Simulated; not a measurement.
# What LDA and BHLYP cost for C2H3BFN

C2H3BFN has 8 atoms, and is taken here as neutral and with spin multiplicity 3, which need not be its ground state. A run at the BHLYP/STO-3G level (28 basis functions) finished in 1.1 s, on 2 threads of an Arm Neoverse V2. Every run below took under ten seconds.

Neighbour distances include: B–F 1.31 Å, C–N 1.29 Å, B–N 1.47 Å, C–C 1.51 Å. Single point with forces, computed with an electronic-structure code. Settings: 6-31++G** (108 functions); restricted open-shell; scalar-relativistic. LDA took 4.6 s on 2 threads of an Arm Neoverse V2. Result: energy −255.42516 hartree, dipole 2.06 D.

Another geometry was used too. Neighbour distances include: B–F 1.35 Å, C–N 1.29 Å, B–N 1.52 Å, C–C 1.52 Å. The geometry need not be a minimum. Single point with forces, computed with an electronic-structure code. Settings: STO-3G (28 functions); unrestricted. BHLYP took 1.1 s on 2 threads of an Arm Neoverse V2. Result: energy −253.78087 hartree, dipole 0.83 D.

The BHLYP/STO-3G run was launched with `dft run in.yaml --threads 2 --pin off --events-out ev --progress --plain --max-ram 4352MiB`.

Times are wall-clock times, each measured once on a shared host, where other jobs can slow it. The times of the program are those of a development build of December 2026. Unless noted, its times include a search for a lower state from other starts. Results belong to these settings; their convergence is not shown here.
